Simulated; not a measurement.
# CHCl2Si at 2 levels of theory: results, times and hardware

CHCl2Si (SMILES Cl.[C][Si]Cl) has 5 atoms, and is taken here as neutral and with spin multiplicity 2. A run at the r²SCAN-D4/def2-SVP level (73 basis functions) took 4.5 s, on 2 threads of an Intel Xeon Platinum 8259CL (Cascade Lake). Every run below took under ten seconds.

Neighbour distances: Si–Cl 1.99 Å, Si–C 1.71 Å, Cl–H 1.28 Å. No bond of normal length joins CClSi and HCl, which come within 3.69 Å. Single points, computed with an electronic-structure code. Settings: unrestricted. Each run used 2 threads of an Intel Xeon Platinum 8259CL (Cascade Lake).
- r²SCAN-D4 (def2-SVP, 73 functions; no search from other starts): 4.5 s; energy −1247.88793 hartree
- HF (STO-3G, 33 functions): 2.7 s; energy −1232.49172 hartree

No ratio is drawn from the two times, since the runs differ in settings. ⟨S²⟩ of the unrestricted determinant reaches 1.73, against 0.75 for a pure spin state.

The r²SCAN-D4/def2-SVP run was launched with `dft run input.yaml --threads 2 --pin off --max-ram 4350MiB --events-out events.jsonl --progress --plain --runs-dir runs`.

Each time is the wall time of a single run on a shared host, where other jobs can slow it. The program was a development build of December 2026, and later builds may differ in speed. Unless noted, its times include a search for a lower state from other starts. The results hold for the settings shown, and need not be converged.
